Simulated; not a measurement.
# C2H3AlN at 6 levels of theory: results, times and hardware

C2H3AlN has 7 atoms, and is taken here with a charge of −1 and with spin multiplicity 1. A run at the CCSD(T)/def2-TZVPPD level (210 basis functions) took 65 s, on 2 threads of an Arm Neoverse V1.

Neighbour distances include: Al–N 1.89 Å, Al–C 2.02 to 2.38 Å, C–N 1.35 Å, C–C 1.35 Å. Single points, computed with an electronic-structure code. Settings: def2-TZVPPD (210 functions). Each one ran with 2 threads of an Arm Neoverse V1.

| Method | Energy (hartree) | Correlation energy (hartree) | HOMO–LUMO gap (eV) | Wall time | Notes |
| --- | --- | --- | --- | --- | --- |
| PBE-D4 | −374.87494 | – | – | 2.7 s |  |
| r²SCAN-D4 | −375.06675 | – | – | 5.5 s |  |
| B3LYP-D4 | −375.20322 | – | – | 3.7 s |  |
| PBE0-D4 | −374.89253 | – | 3.92 | 3.4 s |  |
| ωB97M-V | −375.09786 | – | – | 13 s |  |
| CCSD(T) | −374.45729 | −0.67713 | – | 65 s | 8 frozen orbitals |

With matching settings and hardware, r²SCAN-D4 took about 2.1 times as long as PBE-D4, ωB97M-V about 4.9 times and CCSD(T) about 24 times.

The CCSD(T) run was launched with `dft run in.yaml --threads 2 --pin off --events-out ev --progress --plain --max-ram 4352MiB`.

Each time is the wall time of a single run on a host shared with other jobs, which makes it rough. The program was a development build of December 2026, and later builds may differ in speed. Unless noted, its times include a search for a lower state from other starts. The results hold for the settings shown, and need not be converged.
